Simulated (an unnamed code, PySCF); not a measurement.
# What r²SCAN and CCSD(T) cost for C4H8O3S

C4H8O3S (SMILES CC1CCOS1(=O)=O) has 16 atoms, and is taken here as neutral and with spin multiplicity 1. A run at the CCSD(T)/def2-SVP level (156 basis functions) took 64 s in the unnamed code, on 4 threads of an Arm Neoverse V1.

Neighbour distances include: S–O 1.47 to 1.69 Å, C–S 1.85 Å, C–O 1.44 Å, C–C 1.52 to 1.55 Å. Single points, computed with the unnamed code. Each one ran with 4 threads of an Arm Neoverse V1.
- MP2 (def2-TZVPP, 371 functions; 12 frozen orbitals): 14 s; energy −779.95589 hartree, correlation energy −1.59026 hartree
- CCSD(T) (def2-SVP, 156 functions; 12 frozen orbitals): 64 s; energy −779.07879 hartree, correlation energy −1.36132 hartree

No ratio is drawn from the two times, since the runs differ in settings.

Another geometry was used too. Neighbour distances include: S–O 1.42 to 1.63 Å, C–S 1.84 Å, C–O 1.41 Å, C–C 1.51 to 1.53 Å. TDDFT calculation with polarisability, computed with PySCF 2.14.0 (with in-house routines). Settings: def2-SVPD (240 functions); density fitting; PBE0 (6 singlets and 2 triplets). Result: lowest singlet excitation 7.95 eV, HOMO–LUMO gap 9.02 eV.

Another geometry was used too. Neighbour distances include: S–O 1.42 to 1.62 Å, C–S 1.82 Å, C–O 1.41 Å, C–C 1.51 to 1.54 Å. Single point, run with the unnamed code. Settings: def2-SVP (156 functions); no search from other starts. r²SCAN-D4 took 2.9 s on 4 threads of an Arm Neoverse V1. Result: energy −780.39774 hartree.

The CCSD(T)/def2-SVP run was launched with `dft run input.yaml --threads 4 --pin off --max-ram 7830MiB --events-out events.jsonl --progress --plain --runs-dir runs`.

Times are wall-clock times, each measured once on a host shared with other jobs, which makes it rough. The times of the unnamed code are those of a development build of December 2026. Unless noted, its times include a search for a lower state from other starts. Results belong to these settings; their convergence is not shown here.
